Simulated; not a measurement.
# CHClSiSn at 2 levels of theory: results, times and hardware

CHClSiSn (SMILES C#[Si][Sn][Cl]) has 5 atoms, and is taken here as neutral and with spin multiplicity 3, which need not be its ground state. A run at the r²SCAN-D4/def2-SVP level (81 basis functions) finished in 2.8 s, on 2 threads of an Intel Xeon 6975P-C (Granite Rapids).

Neighbour distances: Sn–Cl 2.42 Å, Sn–Si 2.53 Å, Si–C 1.76 Å, C–H 1.08 Å. Single points, computed with an electronic-structure code. Settings: unrestricted. Each run used 2 threads of an Intel Xeon 6975P-C (Granite Rapids).
- r²SCAN-D4 (def2-SVP, 81 functions; no search from other starts; core potential): 2.8 s; energy −1002.32723 hartree
- HF (STO-3G, 51 functions): 4.2 s; energy −6741.34814 hartree

No ratio is drawn from the two times, since the runs differ in settings. ⟨S²⟩ of the unrestricted determinant reaches 3.21, against 2.00 for a pure spin state.

The r²SCAN-D4/def2-SVP run was launched with `dft run input.yaml --threads 2 --pin off --max-ram 4350MiB --events-out events.jsonl --progress --plain --runs-dir runs`.

Times are wall-clock times, each measured once on a shared host, where other jobs can slow it. The times of the program are those of a development build of December 2026. Unless noted, its times include a search for a lower state from other starts. Results belong to these settings; their convergence is not shown here.
